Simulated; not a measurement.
# Cu3F3: results and run times by method

Cu3F3 has 6 atoms, and is taken here with a charge of −1 and with spin multiplicity 2. A run at the PBE0-D4/def2-TZVPD level (264 basis functions) needed 19 s, on 4 threads of an Arm Neoverse V1.

Neighbour distances: Cu–Cu 2.41 Å, Cu–F 1.88 to 1.89 Å. Single points, run with an electronic-structure code. Settings: def2-TZVPD (264 functions); unrestricted; no search from other starts. Each run used 4 threads of an Arm Neoverse V1.

| Method | Energy (hartree) | Wall time | Notes |
| --- | --- | --- | --- |
| PBE-D4 | −5220.45011 | 9.5 s | started from an earlier run |
| r²SCAN-D4 | −5221.29530 | 24 s | started from an earlier run |
| PBE0-D4 | −5220.40777 | 19 s |  |

No ratio to PBE-D4 is drawn for r²SCAN-D4 or PBE0-D4, because of different settings or a start from an earlier run. The highest filled level lies above zero in at least one run, where the extra charge is then held only by the finite basis.

The PBE0-D4 run was launched with `dft run in.yaml --threads 4 --pin off --events-out ev --progress --plain --max-ram 4787MiB`.

Times are wall-clock times, each measured once on a shared host, where other jobs can slow it. The times of the program are those of a development build of December 2026. The results hold for the settings shown, and need not be converged.
